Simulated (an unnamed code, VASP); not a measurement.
# The cost of calculations on SrZnCl4

The system is a crystal of composition SrZnCl4. A relaxation of cell and atoms at the r²SCAN+rVV10 level (6 atoms, 4×6×4 k mesh) finished in 87 min in VASP, with 1 MPI rank on an AMD EPYC (Zen 5).

Starting cell: 6 atoms, space group P2/m, edges of 6.130, 3.954 and 6.260 Å, angles of 90°, 91.5° and 90°, 25.28 Å³ per atom. Relaxation of cell and atoms, run with VASP 6.6.1. Settings: plane waves to 550 eV with PAW (Cl, Sr_sv, Zn); a 4×6×4 k mesh; no spin polarisation. r²SCAN+rVV10 took 87 min with 1 MPI rank on an AMD EPYC (Zen 5). Result: relaxed volume 25.47 Å³/atom, gap 3.96 eV.

The time of r²SCAN+rVV10 includes a first relaxation with PBE, which took 28 min.

Starting cell: 6 atoms, edges of 6.429, 3.801 and 6.430 Å, angles of 90°, 103.9° and 90°, 25.42 Å³ per atom. Relaxation of cell and atoms, computed with the unnamed code. Further output: fields on a grid. Settings: plane waves to 420 eV with PAW; a 4×6×4 k mesh; no spin polarisation; PBEsol. Result: relaxed volume 25.28 Å³/atom, gap 3.28 eV.

Each step of the r²SCAN+rVV10 run was launched with `mpirun -np 1 vasp_std > vasp.out`.

Times are wall-clock times, each measured once on a host shared with other jobs, which makes it rough. The unnamed code was a development build of December 2026. Gaps are read on the k mesh, which can miss the band edges. Results belong to these settings; their convergence is not shown here.
